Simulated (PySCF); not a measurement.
# The cost of calculations on C5H5Eu

C5H5Eu has 11 atoms, and is taken here with a charge of +2 and with spin multiplicity 1. A run at the B3LYP level (128 basis functions) took 7.6 s in PySCF, on 2 threads of an Arm Neoverse V2, building on an earlier run. Every run below took under a minute.

Neighbour distances: Eu–C 2.55 Å, C–C 1.42 Å, C–H 1.10 Å. Single points with forces, computed with PySCF 2.14.0. Settings: Eu lcecp-1-SVP with ECP52, C def2-SVP, H def2-SVP (128 functions); density fitting; 6 f electrons in the core, outside the multiplicity; started from an earlier run.

| Method | Energy (hartree) | HOMO–LUMO gap (eV) | Wall time | Hardware |
| --- | --- | --- | --- | --- |
| BP86 | −228.14270 | 2.99 | 14 s | 2 threads, Arm Neoverse V1 |
| M06-L | −228.07682 | 3.45 | 19 s | 2 threads, Arm Neoverse V1 |
| r²SCAN | −227.99187 | 3.40 | 16 s | 2 threads, Arm Neoverse V1 |
| B3LYP | −228.09831 | 4.29 | 7.6 s | 2 threads, Arm Neoverse V2 |
| CAM-B3LYP | −227.93009 | 6.99 | 15 s | 2 threads, Arm Neoverse V1 |

No ratio to BP86 is drawn for the higher levels, because of different hardware or a start from an earlier run.

The B3LYP run was launched with `OMP_NUM_THREADS=2 python run.py`.

Times are wall-clock times, each measured once on a shared host, where other jobs can slow it. The results hold for the settings shown, and need not be converged.
